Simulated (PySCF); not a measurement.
How long does B3LYP take for PrH4S4?

PrH4S4 has 9 atoms, and is taken here with a charge of −1 and with spin multiplicity 1. A run at the B3LYP level (125 basis functions) finished in 8.5 s in PySCF, on 2 threads of an Arm Neoverse V2, building on an earlier run. Every run below took under a minute.

Neighbour distances: Pr–S 2.75 Å, S–H 1.35 to 1.36 Å. Single points with forces, run with PySCF 2.14.0. Settings: Pr lcecp-1-SVP with ECP48, S def2-SVP, H def2-SVP (125 functions); density fitting; 2 f electrons in the core, outside the multiplicity; started from an earlier run. Each one ran with 2 threads of an Arm Neoverse V2.

Method  Energy (hartree)  HOMO–LUMO gap (eV)  Wall time
M06-L   −1627.86352       4.82                12 s
B3LYP   −1627.92784       5.32                8.5 s

No cost ratio is given, because of a start from an earlier run.

The B3LYP run was launched with:
    OMP_NUM_THREADS=2 python run.py

Times are wall-clock times, each measured once on a shared host, where other jobs can slow it. The results hold for the settings shown, and need not be converged.
